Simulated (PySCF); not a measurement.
# C7H7N: results and run times by method

C7H7N (SMILES [H]N=CC12C=CC1C=C2) has 15 atoms, and is taken here as neutral and with spin multiplicity 1. A TDDFT calculation at the PBE0/def2-SVPD level (216 basis functions) took 34 s in PySCF, on 1 thread of an Intel Xeon Platinum 8488C (Sapphire Rapids). Every run below took under a minute.

Neighbour distances: C–N 1.25 Å, C–C 1.33 to 1.56 Å, N–H 1.02 Å, C–H 1.07 to 1.10 Å. TDDFT calculations with polarisability, computed with PySCF 2.14.0 (with in-house routines). Settings: density fitting.
- B3LYP (ANO-RCC-VDZP, 147 functions; 1 singlet; Tamm–Dancoff; continuum solvent, methanol): 15 s on 1 thread of an Arm Neoverse V2; lowest singlet excitation 5.36 eV, HOMO–LUMO gap 6.18 eV
- PBE0 (def2-SVPD, 216 functions; 6 singlets and 2 triplets; also fields on a grid): 34 s on 1 thread of an Intel Xeon Platinum 8488C (Sapphire Rapids); lowest singlet excitation 5.15 eV, HOMO–LUMO gap 6.50 eV

No ratio is drawn from the two times, since the runs differ in hardware and settings.

Times are wall-clock times, each measured once on a host shared with other jobs, which makes it rough. The results hold for the settings shown, and need not be converged.
